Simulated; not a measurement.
Ti24SeO47 at 4 levels of theory: results, times and hardware

The system is a supercell of composition Ti24SeO47. A run at the HSE06 level (72 atoms, 1×1×1 shifted k mesh) needed 16 s, on one NVIDIA GB200 GPU and 8 threads of an Arm Neoverse V2.

Cell: 72 atoms, edges of 9.183, 9.183 and 8.817 Å, angles of 90°, 10.33 Å³ per atom. Single points with forces, populations and analysis of states, computed with an electronic-structure code. Settings: a 1×1×1 shifted k mesh; no spin polarisation; symmetry off.

Method  Basis        Gap (eV)  Largest force (eV/Å)  Wall time  Hardware
PBE     PAW, 420 eV  1.67      0.111                 5.9 s      1 × NVIDIA H100 + 4 threads, AMD EPYC 7R13 (Zen 3)
r²SCAN  PAW, 500 eV  1.94      0.256                 7.3 s      1 × NVIDIA H100 + 4 threads, AMD EPYC 7R13 (Zen 3)
HSE06   PAW, 420 eV  2.85      0.337                 16 s       1 × NVIDIA GB200 + 8 threads, Arm Neoverse V2
PBE0    PAW, 420 eV  3.59      0.350                 32 s       1 × NVIDIA H100 + 4 threads, AMD EPYC 7R13 (Zen 3)

No ratio to PBE is drawn for r²SCAN, HSE06 or PBE0, because of different hardware or settings or a GPU on a shared host. The gap is 1.18 eV wider with HSE06 than with PBE.

The HSE06 run was launched with:
    dft run in.yaml --threads 8 --pin off --max-ram 118750MiB --runs-dir r --events-out ev --progress --plain --backend cuda --devices 0, --max-vram 170GiB

Times are wall-clock times, each measured once on a shared host, where other jobs can slow it. Other jobs may have used the GPU too. The program was a development build of December 2026, and later builds may differ in speed. Gaps lie between the cell's highest filled and lowest empty level on the k mesh. The 1×1×1 mesh is coarse, and a denser one would cost more. Results belong to these settings; their convergence is not shown here.
